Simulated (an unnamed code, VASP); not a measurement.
# The cost of calculations on Mg32HO32

The system is a supercell of composition Mg32HO32 with a charge of −1 per cell. A run at the PBE0 level (65 atoms, 1×1×1 shifted k mesh) finished in 45 s in the unnamed code, on one NVIDIA H100 GPU and 2 threads of an AMD EPYC 7R13 (Zen 3).

Cell: 65 atoms, edges of 8.429 Å, angles of 90°, 9.21 Å³ per atom. Single points with forces, populations and analysis of states, run with the unnamed code. Settings: plane waves to 420 eV with PAW; a 1×1×1 shifted k mesh; no spin polarisation; symmetry off. Each run used one NVIDIA H100 GPU and 2 threads of an AMD EPYC 7R13 (Zen 3).

| Method | Gap (eV) | Largest force (eV/Å) | Wall time |
| --- | --- | --- | --- |
| LDA | 2.99 | 0.125 | 19 s |
| PBE | 3.17 | 0.050 | 20 s |
| PBE0 | 5.43 | 0.106 | 45 s |

No ratio to PBE is drawn for PBE0, because of a GPU on a shared host. The gap is 2.26 eV wider with PBE0 than with PBE.

The cell is the same as above. Single points with forces and stress, run with VASP 6.6.1. Settings: a 1×1×1 shifted k mesh; no spin polarisation; symmetry off. Hardware for each run: 1 MPI rank on an Intel Xeon Platinum 8259CL (Cascade Lake).

| Method | Basis | Largest force (eV/Å) |
| --- | --- | --- |
| PBE | PAW (H, Mg, O), 520 eV | 0.060 |
| r²SCAN | PAW (H, Mg, O), 580 eV | 0.108 |

The PBE0 run was launched with `dft run in.yaml --threads 2 --pin off --max-ram 30400MiB --runs-dir r --events-out ev --progress --plain --backend cuda --devices 0, --max-vram 18GiB`.

Times are wall-clock times, each measured once on a shared host, where other jobs can slow it. Other jobs may have used the GPU too. The times of the unnamed code are those of a development build of December 2026. Gaps lie between the cell's highest filled and lowest empty level on the k mesh. The 1×1×1 mesh is coarse, and a denser one would cost more. Results belong to these settings; their convergence is not shown here.
